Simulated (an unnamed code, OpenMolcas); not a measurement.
# The cost of calculations on C2H8N2

C2H8N2 has 12 atoms, and is taken here with a charge of −1 and with spin multiplicity 2. A run at the RPA@PBE/def2-TZVP level (172 basis functions) needed 33 s in the unnamed code, on 1 thread of an Intel Xeon 6975P-C (Granite Rapids).

Neighbour distances: N–N 1.41 Å, C–N 1.45 Å, N–H 1.01 Å, C–H 1.09 to 1.10 Å. Single point, run with the unnamed code. Settings: def2-TZVP (172 functions); unrestricted. RPA@PBE (4 frozen orbitals) took 33 s on 1 thread of an Intel Xeon 6975P-C (Granite Rapids). Result: energy −190.42013 hartree, correlation energy −1.28968 hartree.

Another geometry was used too. Neighbour distances: N–N 1.41 Å, C–N 1.46 Å, N–H 1.02 Å, C–H 1.09 to 1.10 Å. Single point, run with OpenMolcas 26.06. Settings: ANO-S-VDZP (96 functions); unrestricted; Cholesky decomposition; HF. Result: energy −189.16207 hartree.

The highest filled level lies above zero in at least one run, where the extra charge is then held only by the finite basis.

The RPA@PBE/def2-TZVP run was launched with `dft run job.yaml --threads 1 --pin off --max-ram 3480MiB --events-out events.jsonl --progress --plain --runs-dir runs`.

Each time is the wall time of a single run on a host shared with other jobs, which makes it rough. The unnamed code was a development build of December 2026, and later builds may differ in speed. Unless noted, its times include a search for a lower state from other starts. The results hold for the settings shown, and need not be converged.
